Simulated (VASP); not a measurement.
# What PBE and r²SCAN cost for ZnBiF5

The system is a crystal of composition ZnBiF5. A run at the r²SCAN level (14 atoms, 4×4×3 k mesh) needed 31 min in VASP, with 1 MPI rank on an AMD EPYC 9R45 (Zen 5).

Cell: 14 atoms, space group C2/c, edges of 5.790, 5.790 and 8.598 Å, angles of 112.3°, 112.3° and 72°, 17.30 Å³ per atom. Single points with forces, stress and field gradients, run with VASP 6.6.1. Settings: plane waves to 520 eV with PAW (Bi_d, F, Zn); a 4×4×3 k mesh; no spin polarisation.

| Method | Gap (eV) | Pressure (GPa) | Largest force (eV/Å) | Wall time | Hardware |
| --- | --- | --- | --- | --- | --- |
| PBE | 3.78 | 0.5 | 0.324 | 5.4 min | 1 MPI rank, Intel Xeon 6975P-C (Granite Rapids) |
| r²SCAN | 4.31 | −2.5 | 0.436 | 31 min | 1 MPI rank, AMD EPYC 9R45 (Zen 5) |

No ratio is drawn from the two times, since the runs differ in hardware and settings. From PBE to r²SCAN the gap goes from 3.78 to 4.31 eV. The time of r²SCAN includes a first step with PBE, which took 4.3 min.

Each step of the r²SCAN run was launched with `mpirun -np 1 vasp_std > vasp.out`.

Each time is the wall time of a single run on a shared host, where other jobs can slow it. Gaps are read on the k mesh, which can miss the band edges. The results hold for the settings shown, and need not be converged.
